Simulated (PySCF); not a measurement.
# Timings for C3H7BrSi2: ωB97X-D and PBE0

C3H7BrSi2 (SMILES C#C[SiH]([SiH3])CBr) has 13 atoms, and is taken here as neutral and with spin multiplicity 1. An NMR calculation at the PBE0/pcSseg-1 level (175 basis functions) needed 52 s in PySCF, on 1 thread of an Arm Neoverse N1. Every run below took under a minute.

Neighbour distances include: C–Br 1.96 Å, Si–Si 2.32 Å, Si–C 1.85 to 1.92 Å, C–C 1.20 Å. NMR calculation with field gradients and fields on a grid, computed with PySCF 2.14.0 (with in-house routines). Settings: pcSseg-1 (175 functions); density fitting. PBE0 took 52 s on 1 thread of an Arm Neoverse N1. Result: mean C shielding 113.7 ppm, mean H shielding 28.35 ppm, HOMO–LUMO gap 6.78 eV.

Another geometry was used too. Neighbour distances include: C–Br 1.96 Å, Si–Si 2.32 Å, Si–C 1.85 to 1.93 Å, C–C 1.20 Å. NMR calculation, run with PySCF 2.14.0 (with in-house routines). Settings: pcSseg-1 (175 functions); density fitting; continuum solvent, acetonitrile. ωB97X-D took 29 s on 1 thread of an Arm Neoverse V1. Result: mean C shielding 112.3 ppm, mean H shielding 28.34 ppm, HOMO–LUMO gap 10.77 eV.

Each time is the wall time of a single run on a shared host, where other jobs can slow it. Results belong to these settings; their convergence is not shown here.
